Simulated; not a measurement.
# How long does CCSD(T) take for C5H5BrNP?

C5H5BrNP (SMILES Cc1ccnc(Br)p1) has 13 atoms, and is taken here as neutral and with spin multiplicity 1. A run at the CCSD(T)/def2-SVP level (159 basis functions) took 57 s, on 4 threads of an Arm Neoverse V2.

Neighbour distances include: C–Br 1.91 Å, C–P 1.75 to 1.76 Å, C–N 1.30 to 1.33 Å, C–C 1.39 to 1.50 Å. Single points, computed with an electronic-structure code. Each run used 4 threads of an Arm Neoverse V2.

| Method | Basis | Energy (hartree) | Correlation energy (hartree) | Wall time | Notes |
| --- | --- | --- | --- | --- | --- |
| MP2 | def2-TZVPP (346 functions) | −3161.34514 | −1.42060 | 15 s | 20 frozen orbitals |
| CCSD(T) | def2-SVP (159 functions) | −3160.47309 | −1.25722 | 57 s | 20 frozen orbitals |

No ratio is drawn from the two times, since the runs differ in settings.

Another geometry was used too. Neighbour distances include: C–Br 1.92 Å, C–P 1.75 Å, C–N 1.30 to 1.32 Å, C–C 1.39 to 1.50 Å. Single point, computed with an electronic-structure code. Settings: def2-SVP (159 functions); no search from other starts. r²SCAN-D4 took 2.5 s on 4 threads of an Arm Neoverse V2. Result: energy −3163.01460 hartree.

The CCSD(T)/def2-SVP run was launched with `dft run input.yaml --threads 4 --pin off --max-ram 7830MiB --events-out events.jsonl --progress --plain --runs-dir runs`.

Times are wall-clock times, each measured once on a host shared with other jobs, which makes it rough. The times of the program are those of a development build of December 2026. Unless noted, its times include a search for a lower state from other starts. The results hold for the settings shown, and need not be converged.
